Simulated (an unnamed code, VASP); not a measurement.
# Rb3AlF6: results and run times by method

The system is a crystal of composition Rb3AlF6. A relaxation of cell and atoms at the r²SCAN+rVV10 level (10 atoms, 4×4×4 k mesh) finished in 2.4 h in VASP, with 1 MPI rank on an AMD EPYC (Zen 5).

Starting cell: 10 atoms, space group R-3, edges of 6.169 Å, angles of 61.9°, 17.30 Å³ per atom. Relaxation of cell and atoms, computed with VASP 6.6.1. Settings: plane waves to 660 eV with PAW (Al, F, Rb_sv); a 4×4×4 k mesh; no spin polarisation. r²SCAN+rVV10 took 2.4 h with 1 MPI rank on an AMD EPYC (Zen 5). Result: relaxed volume 16.92 Å³/atom, gap 7.32 eV.

The time of r²SCAN+rVV10 includes a first relaxation with PBE, which took 14 min.

Starting cell: 10 atoms, space group R-3, edges of 6.213 Å, angles of 60.9°, 17.30 Å³ per atom. Relaxation of cell and atoms, run with the unnamed code. Further output: fields on a grid. Settings: plane waves to 420 eV with PAW; a 4×4×4 k mesh; no spin polarisation; PBEsol on 4 threads of an Arm Neoverse V1. Result: relaxed volume 17.30 Å³/atom, gap 6.36 eV.

Each step of the r²SCAN+rVV10 run was launched with `mpirun -np 1 vasp_std > vasp.out`.

Times are wall-clock times, each measured once on a host shared with other jobs, which makes it rough. The unnamed code was a development build of December 2026. Gaps are read on the k mesh, which can miss the band edges. The results hold for the settings shown, and need not be converged.
